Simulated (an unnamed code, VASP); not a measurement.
How long does r²SCAN take for Bi2Te2Se?

The system is a crystal of composition Bi2Te2Se. A relaxation of cell and atoms at the r²SCAN+rVV10 level (10 atoms, 4×4×6 k mesh) took 3.5 min in the unnamed code, on 4 threads of an Arm Neoverse V1.

Starting cell: 10 atoms, space group P4/mbm, edges of 8.298, 8.298 and 4.206 Å, angles of 90°, 28.96 Å³ per atom. Relaxation of cell and atoms, computed with the unnamed code. Further output: fields on a grid. Settings: plane waves to 500 eV with PAW; a 4×4×6 k mesh; no spin polarisation. r²SCAN+rVV10 took 3.5 min on 4 threads of an Arm Neoverse V1. Result: relaxed volume 29.62 Å³/atom, no gap.

The cell is the same as at the start above. Single point with forces and stress, computed with VASP 6.6.1. Settings: plane waves to 500 eV with PAW (Bi_d, Se, Te); a 4×4×4 k mesh; no spin polarisation; PBEsol with 1 MPI rank on an AMD EPYC (Zen 5). Result: no gap, pressure 0.0 GPa.

The r²SCAN+rVV10 run was launched with:
    dft run input.yaml --threads 4 --pin off --max-ram 4608MiB --backend cpu --events-out ev --progress --plain --runs-dir out

Each time is the wall time of a single run on a shared host, where other jobs can slow it. The times of the unnamed code are those of a development build of December 2026. Results belong to these settings; their convergence is not shown here.
